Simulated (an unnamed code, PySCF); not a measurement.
# Timings for C3H5P: r²SCAN and more

C3H5P (SMILES CC1=CP1) has 9 atoms, and is taken here as neutral and with spin multiplicity 1.

Neighbour distances: C–P 1.84 to 1.85 Å, C–C 1.31 to 1.47 Å, P–H 1.42 Å, C–H 1.07 to 1.09 Å. Single points, run with the unnamed code. Each run used 2 threads of an Intel Xeon at 2.7 GHz.
- r²SCAN-D4 (def2-SVP, 85 functions; no search from other starts): 1.4 s; energy −458.31047 hartree
- HF (STO-3G, 29 functions): 0.22 s; energy −451.92891 hartree

No ratio is drawn from the two times, since the runs differ in settings.

Neighbour distances: C–P 1.84 to 1.85 Å, C–C 1.31 to 1.47 Å, P–H 1.42 Å, C–H 1.07 to 1.09 Å. NMR calculation with field gradients, computed with PySCF 2.14.0 (with in-house routines). Settings: pcSseg-1 (100 functions); density fitting. PBE0 result: mean C shielding 99.4 ppm, mean H shielding 28.33 ppm, HOMO–LUMO gap 6.62 eV.

The r²SCAN-D4/def2-SVP run was launched with `dft run input.yaml --threads 2 --pin off --max-ram 4350MiB --events-out events.jsonl --progress --plain --runs-dir runs`.

Times are wall-clock times, each measured once on a shared host, where other jobs can slow it. The unnamed code was a development build of December 2026, and later builds may differ in speed. Unless noted, its times include a search for a lower state from other starts. The results hold for the settings shown, and need not be converged.
